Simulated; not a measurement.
# Mn3: results and run times by method

Mn3 has 3 atoms, and is taken here as neutral and with spin multiplicity 14, which need not be its ground state. A run at the PBE0-D4/def2-TZVP level (135 basis functions) needed 13 s, on 4 threads of an Arm Neoverse V2.

Neighbour distances: Mn–Mn 2.53 Å. Single points, computed with an electronic-structure code. Settings: def2-TZVP (135 functions); unrestricted; no search from other starts. Hardware for each run: 4 threads of an Arm Neoverse V2.

| Method | Energy (hartree) | Wall time | Notes |
| --- | --- | --- | --- |
| PBE-D4 | −3452.25010 | 9.5 s | started from an earlier run |
| r²SCAN-D4 | −3452.88259 | 22 s | started from an earlier run |
| PBE0-D4 | −3452.28333 | 13 s |  |

No ratio to PBE-D4 is drawn for r²SCAN-D4 or PBE0-D4, because of different settings or a start from an earlier run. ⟨S²⟩ of the unrestricted determinant reaches 49.70, against 48.75 for a pure spin state.

The PBE0-D4 run was launched with `dft run in.yaml --threads 4 --pin off --events-out ev --progress --plain --max-ram 3916MiB`.

Times are wall-clock times, each measured once on a host shared with other jobs, which makes it rough. The times of the program are those of a development build of December 2026. Results belong to these settings; their convergence is not shown here.
